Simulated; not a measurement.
# Timings for C3H5NSe: LDA, CCSD(T) and more

C3H5NSe (SMILES CC1N=C[Se]1) has 10 atoms, and is taken here as neutral and with spin multiplicity 1. A run at the CCSD(T)/def2-TZVPP level (242 basis functions) took 63 s, on 4 threads of an AMD EPYC 9R45 (Zen 5). Every run below took under five minutes.

Neighbour distances: C–Se 1.90 to 2.02 Å, C–N 1.27 to 1.45 Å, C–C 1.50 Å, C–H 1.09 Å. Single points, computed with an electronic-structure code. Each one ran with 4 threads of an AMD EPYC 9R45 (Zen 5).

| Method | Basis | Energy (hartree) | Correlation energy (hartree) | HOMO–LUMO gap (eV) | Dipole (D) | Wall time | Notes |
| --- | --- | --- | --- | --- | --- | --- | --- |
| LDA | def2-TZVPP (242 functions) | −2568.70662 | – | 3.66 | – | 0.60 s |  |
| BLYP-D4 | def2-TZVPP (242 functions) | −2573.64140 | – | 3.62 | – | 0.90 s |  |
| B97M-V | def2-TZVPP (242 functions) | −2573.21145 | – | 4.21 | – | 3.3 s |  |
| r²SCAN-D4 | def2-TZVPP (242 functions) | −2573.54508 | – | 4.08 | 0.88 | 1.8 s | also forces |
| HSE06-D4 | def2-TZVPP (242 functions) | −2573.16666 | – | 4.92 | – | 1.5 s |  |
| PBE0-D4 | def2-TZVPP (242 functions) | −2573.17350 | – | 5.70 | – | 1.4 s |  |
| r²SCAN0-D4 | def2-TZVPP (242 functions) | −2573.51428 | – | 5.95 | – | 1.9 s |  |
| B2PLYP | def2-TZVPP (242 functions) | −2573.12734 | – | – | – | 2.5 s | 13 frozen orbitals |
| MP2 | def2-QZVPP (467 functions) | −2572.19209 | −1.31863 | – | – | 11 s | 13 frozen orbitals |
| RPA@PBE | def2-TZVPP (242 functions) | −2572.28179 | −1.52471 | – | – | 2.8 s | 13 frozen orbitals |
| CCSD(T) | def2-TZVPP (242 functions) | −2571.85895 | −1.04044 | – | – | 63 s | 13 frozen orbitals |

At the same numerical settings on the same kind of machine, B2PLYP/def2-TZVPP took about 0.76 times as long as B97M-V/def2-TZVPP, RPA@PBE/def2-TZVPP about 0.85 times and CCSD(T)/def2-TZVPP about 19 times. A ratio under one can come from fewer iterations or a quieter host. No ratio to B97M-V/def2-TZVPP is drawn for MP2/def2-QZVPP, since the runs differ in settings.

The CCSD(T)/def2-TZVPP run was launched with `dft run in.yaml --threads 4 --pin off --events-out ev --progress --plain --max-ram 10444MiB`.

Each time is the wall time of a single run on a shared host, where other jobs can slow it. The times of the program are those of a development build of December 2026. Unless noted, its times include a search for a lower state from other starts. The results hold for the settings shown, and need not be converged.
